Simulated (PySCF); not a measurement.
# Timings for C3F4O: CAM-B3LYP and PBE0

C3F4O (SMILES O=C=C(F)C(F)(F)F) has 8 atoms, and is taken here as neutral and with spin multiplicity 1. An NMR calculation at the PBE0/pcSseg-1 level (136 basis functions) took 12 s in PySCF, on 1 thread of an Arm Neoverse V2. Every run below took under a minute.

Neighbour distances: C–F 1.31 to 1.37 Å, C–O 1.16 Å, C–C 1.25 to 1.44 Å. TDDFT calculation with polarisability and fields on a grid, run with PySCF 2.14.0 (with in-house routines). Settings: def2-SVPD (175 functions); density fitting. CAM-B3LYP (5 singlets and 2 triplets) took 23 s on 1 thread of an Arm Neoverse V2. Result: lowest singlet excitation 3.05 eV, HOMO–LUMO gap 7.88 eV.

The geometry is the same as above. NMR calculation with field gradients and fields on a grid, run with PySCF 2.14.0 (with in-house routines). Settings: pcSseg-1 (136 functions); density fitting. PBE0 took 12 s on 1 thread of an Arm Neoverse V2. Result: mean C shielding 26.7 ppm, HOMO–LUMO gap 5.22 eV.

Times are wall-clock times, each measured once on a shared host, where other jobs can slow it. The results hold for the settings shown, and need not be converged.
